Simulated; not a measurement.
# How long does r²SCAN take for Si3H4F?

Si3H4F (SMILES F[Si]([SiH2])=[SiH2]) has 8 atoms, and is taken here as neutral and with spin multiplicity 2. A run at the r²SCAN-D4/def2-SVP level (88 basis functions) finished in 2.4 s, on 2 threads of an Intel Xeon Platinum 8259CL (Cascade Lake).

Neighbour distances: Si–Si 2.26 Å, Si–F 1.64 Å, Si–H 1.49 Å. Single points, computed with an electronic-structure code. Settings: unrestricted. Each one ran with 2 threads of an Intel Xeon Platinum 8259CL (Cascade Lake).

| Method | Basis | Energy (hartree) | Wall time | Notes |
| --- | --- | --- | --- | --- |
| r²SCAN-D4 | def2-SVP (88 functions) | −970.17605 | 2.4 s | no search from other starts |
| HF | STO-3G (36 functions) | −957.04130 | 1.2 s |  |

No ratio is drawn from the two times, since the runs differ in settings. ⟨S²⟩ of the unrestricted determinant reaches 1.54, against 0.75 for a pure spin state.

The r²SCAN-D4/def2-SVP run was launched with `dft run input.yaml --threads 2 --pin off --max-ram 4350MiB --events-out events.jsonl --progress --plain --runs-dir runs`.

Each time is the wall time of a single run on a host shared with other jobs, which makes it rough. The times of the program are those of a development build of December 2026. Unless noted, its times include a search for a lower state from other starts. The results hold for the settings shown, and need not be converged.
